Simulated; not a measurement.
# What PBE and HSE06 cost for Mo18S34

The system is a supercell of composition Mo18S34 with a charge of +3 per cell. A run at the HSE06 level (52 atoms, 1×1×1 shifted k mesh) finished in 94 s, on one NVIDIA H100 GPU and 2 threads of an AMD EPYC 7R13 (Zen 3), building on an earlier run. Every run below took under five minutes.

Cell: 52 atoms, edges of 9.367, 9.367 and 12.083 Å, angles of 90°, 90° and 120°, 17.66 Å³ per atom. Single points with forces, run with an electronic-structure code. Settings: a 1×1×1 shifted k mesh; spin-polarised; total moment held. Each one ran with one NVIDIA H100 GPU and 2 threads of an AMD EPYC 7R13 (Zen 3).

| Method | Basis | Gap (eV) | Largest force (eV/Å) | Net moment (μB) | Wall time | Notes |
| --- | --- | --- | --- | --- | --- | --- |
| LDA | PAW (an earlier set), 420 eV | 0.05 | 0.432 | 1.00 | 17 s |  |
| PBE | PAW (an earlier set), 550 eV | 0.08 | 0.008 | 1.00 | 23 s |  |
| r²SCAN | PAW (an earlier set), 500 eV | 0.18 | 0.281 | 1.00 | 27 s |  |
| HSE06 | PAW (an earlier set), 420 eV | – | 0.813 | – | 94 s | started from an earlier run; also populations, field gradients and analysis of states |

No ratio to PBE is drawn for r²SCAN or HSE06, since the runs differ in settings. At one k point in this cell, the results of HSE06 may be off.

Each time is the wall time of a single run on a shared host, where other jobs can slow it. Other jobs may have used the GPU too. The times of the program are those of a development build of December 2026. With spin, its times can include a search for a lower state. Gaps lie between the cell's highest filled and lowest empty level on the k mesh. The 1×1×1 mesh is coarse, and a denser one would cost more. Some runs may not have reached the lowest state. Results belong to these settings; their convergence is not shown here.
